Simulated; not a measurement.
# How long does CCSD(T) take for LiPS2?

LiPS2 has 4 atoms, and is taken here as neutral and with spin multiplicity 3, which need not be its ground state. A run at the CCSD(T)/def2-TZVPP level (145 basis functions) needed 50 s, on 1 thread of an Arm Neoverse V1. Every run below took under a minute.

Neighbour distances: P–S 2.06 Å, Li–S 2.35 Å, Li–P 2.59 Å. Single point, run with an electronic-structure code. Settings: def2-TZVPP (145 functions); unrestricted. CCSD(T) (15 frozen orbitals) took 50 s on 1 thread of an Arm Neoverse V1. Result: energy −1143.91220 hartree, correlation energy −0.57094 hartree.

Another geometry was used too. Neighbour distances: P–S 2.03 Å, Li–S 2.31 Å, Li–P 2.74 Å. Single point, computed with an electronic-structure code. Settings: def2-TZVPD (152 functions); unrestricted. PBE0 took 19 s on 1 thread of an Arm Neoverse V1. Result: energy −1144.91614 hartree.

The CCSD(T)/def2-TZVPP run was launched with `dft run input.yaml --threads 1 --pin off --max-ram 2610MiB --events-out events.jsonl --progress --plain --runs-dir runs`.

Each time is the wall time of a single run on a shared host, where other jobs can slow it. The program was a development build of December 2026, and later builds may differ in speed. Unless noted, its times include a search for a lower state from other starts. The results hold for the settings shown, and need not be converged.
